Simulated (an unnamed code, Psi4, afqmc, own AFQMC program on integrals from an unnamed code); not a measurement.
# AFQMC/CISD for SiO

SiO has 2 atoms, and is taken here as neutral and with spin multiplicity 1. A run at the AFQMC/CISD/cc-pVTZ level (64 basis functions) finished in afqmc, on 1 thread of an Arm Neoverse V2, building on an earlier run.

Neighbour distances: Si–O 1.51 Å. The geometry need not be a minimum. Single points, run with the unnamed code.

| Method | Basis | Energy (hartree) | Correlation energy (hartree) | HOMO–LUMO gap (eV) | Dipole (D) | Wall time | Hardware | Notes |
| --- | --- | --- | --- | --- | --- | --- | --- | --- |
| PBE | 6-31G (22 functions) | −364.42213 | – | 4.67 | – | 0.24 s | 1 thread, Arm Neoverse V2 |  |
| r²SCAN | 6-31G (22 functions) | −364.57639 | – | – | – | 0.60 s | 1 thread, Arm Neoverse V2 |  |
| HF | 6-31G (22 functions) | −364.29497 | – | 13.00 | 3.72 | 0.12 s | 1 thread, Arm Neoverse V2 | scalar-relativistic; also forces |
| B3LYP | 6-31G (22 functions) | −364.65956 | – | – | – | 0.27 s | 1 thread, Arm Neoverse V2 |  |
| PBE0 | 6-31G (22 functions) | −364.43261 | – | 6.85 | – | 0.24 s | 1 thread, Arm Neoverse V2 |  |
| ωB97M-V | 6-31G (22 functions) | −364.60810 | – | 11.17 | – | 1.1 s | 1 thread, Arm Neoverse V2 |  |
| B2PLYP | 6-31G (22 functions) | −364.43562 | – | – | – | 0.36 s | 1 thread, Arm Neoverse V2 | 6 frozen orbitals |
| MP2 | 6-31G* (34 functions) | −364.04466 | −0.26644 | – | – | 0.12 s | 1 thread, Intel Xeon 6975P-C (Granite Rapids) | 6 frozen orbitals |
| RPA@PBE | 6-31G (22 functions) | −363.96618 | −0.28600 | – | – | 0.39 s | 1 thread, Arm Neoverse V2 | 6 frozen orbitals |
| MRCISD+Q(2,2) | 6-31G (22 functions) | −363.89636 | – | – | – | 0.30 s | 1 thread, Arm Neoverse V2 | frozen core |
| SC-NEVPT2(2,2) | 6-31G (22 functions) | −363.89435 | – | – | – | 0.21 s | 1 thread, Arm Neoverse V2 | frozen core |
| BCCD | 6-31G (22 functions) | −363.88983 | −0.18910 | – | – | 0.18 s | 1 thread, Arm Neoverse V2 | 6 frozen orbitals |
| CCSD(T) | 6-31G (22 functions) | −363.90156 | −0.20083 | – | – | 0.15 s | 1 thread, Arm Neoverse V2 | 6 frozen orbitals |
| CCSD(T) | def2-QZVPP (127 functions) | −364.23193 | −0.37784 | – | – | 2.6 s | 1 × NVIDIA H100 + 1 thread, AMD EPYC 7R13 (Zen 3) | 6 frozen orbitals |
| CCSDT | def2-mTZVP (46 functions) | −364.13785 | −0.30590 | – | – | 14 s | 1 thread, Intel Xeon 6975P-C (Granite Rapids) | 6 frozen orbitals; also forces |
| CCSDT(Q) | 6-31G (22 functions) | −363.90323 | −0.20250 | – | – | 0.51 s | 1 thread, Arm Neoverse V2 | 6 frozen orbitals |
| CCSDTQ | 6-31G (22 functions) | −363.90303 | −0.20230 | – | – | 3.9 s | 1 thread, Arm Neoverse V2 | 6 frozen orbitals |
| full CI | 6-31G (22 functions) | −363.90297 | – | – | – | 23 s | 1 thread, Arm Neoverse V2 | 6 frozen orbitals |

At the same numerical settings on the same kind of machine, CCSDTQ/6-31G took about 3.6 times as long as ωB97M-V/6-31G, and full CI/6-31G about 21 times. No ratio to ωB97M-V/6-31G is drawn for the other higher levels, because of different hardware or settings or a very short run. CCSDTQ/6-31G lies 1.47 millihartree below CCSD(T)/6-31G.

Neighbour distances at the start: Si–O 1.51 Å. Geometry optimisations, run with the unnamed code. Settings: aug-cc-pV(T+d)Z (101 functions). Each one ran with 4 threads of an Arm Neoverse V1.

| Method | Energy (hartree) | Correlation energy (hartree) | Dipole (D) | Wall time | Notes |
| --- | --- | --- | --- | --- | --- |
| PBE | −364.54758 | – | 2.94 | 2.0 s |  |
| r²SCAN | −364.70269 | – | 2.96 | 2.6 s |  |
| B3LYP | −364.78994 | – | 3.20 | 1.8 s |  |
| B2PLYP | −364.61429 | – | – | 6.2 s | 6 frozen orbitals |
| MP2 | −364.18934 | −0.34595 | – | 3.2 s | 6 frozen orbitals |
| CCSD | −364.18946 | −0.34403 | – | 11 s | 6 frozen orbitals |

No ratio to PBE is drawn for the higher levels, because of possibly different numbers of steps. Some correlated runs don't start from the lowest Hartree–Fock determinant.

Neighbour distances: Si–O 1.51 Å. Single points, run with afqmc (an in-house AFQMC program). Settings: 10 correlated electrons; integrals made beforehand.

| Method | Basis | Energy (hartree) | Hardware | Notes |
| --- | --- | --- | --- | --- |
| AFQMC/CISD | 6-31G (22 functions) | −363.90191 | 1 × NVIDIA H100 + 2 threads, AMD EPYC 7R13 (Zen 3) | phaseless, with the CISD trial state; statistical error 0.18 millihartree |
| AFQMC/CISD | cc-pVTZ (64 functions) | −364.19601 | 1 thread, Arm Neoverse V2 | phaseless, with the CISD trial state; statistical error 0.80 millihartree |

Neighbour distances: Si–O 1.51 Å. Single points, run with Psi4 1.11. Settings: def2-TZVPPD (88 functions).

| Method | Energy (hartree) | Correlation energy (hartree) | HOMO–LUMO gap (eV) | Dipole (D) | Hardware | Notes |
| --- | --- | --- | --- | --- | --- | --- |
| BLYP | −364.77425 | – | 4.62 | 2.98 | 1 thread, AMD EPYC 7R43 (Zen 3) |  |
| r²SCAN | −364.69934 | – | 5.05 | 2.94 | 1 thread, AMD EPYC 7R43 (Zen 3) |  |
| HF | −363.84247 | – | 12.77 | 3.72 | 1 thread, AMD EPYC 7B13 (Zen 3) | also forces |
| ωB97M-V | −364.73770 | – | 11.02 | 3.34 | 1 thread, AMD EPYC 7R43 (Zen 3) |  |
| B2PLYP | −364.60961 | – | – | – | 1 thread, Intel Xeon 6975P-C (Granite Rapids) | 6 frozen orbitals; density fitting for correlation |
| MP2 | −364.17957 | −0.33711 | – | – | 1 thread, AMD EPYC 7B13 (Zen 3) | 6 frozen orbitals |
| MP3 | −364.17195 | −0.32948 | – | – | 1 thread, Intel Xeon Platinum 8223CL (Skylake/Cascade Lake) | 6 frozen orbitals |
| CCSD(T) | −364.19900 | −0.35654 | – | – | 1 thread, AMD EPYC 7B13 (Zen 3) | 6 frozen orbitals |

MP2 gives 95 % of the correlation energy of CCSD(T).

The AFQMC/CISD/cc-pVTZ run was launched with `afqmc ham --method phaseless --trial cisd --walkers 60 --populations 1 --least-time 40 --time-step 0.005 --steps-per-block 50 --equilibration-blocks 28 --max-blocks 300 --target-error 0.00038 --factor-cut 1e-05 --seed 4188 --release-times 0.24,0.51,0.99,1.62,2.4 --release-step 0.03 --release-every 4 --taylor-order 6`.

Each time is the wall time of a single run on a host shared with other jobs, which makes it rough. Other jobs may have used the GPU too. The times of the unnamed code are those of a development build of December 2026. Unless noted, its times include a search for a lower state from other starts. The results hold for the settings shown, and need not be converged.
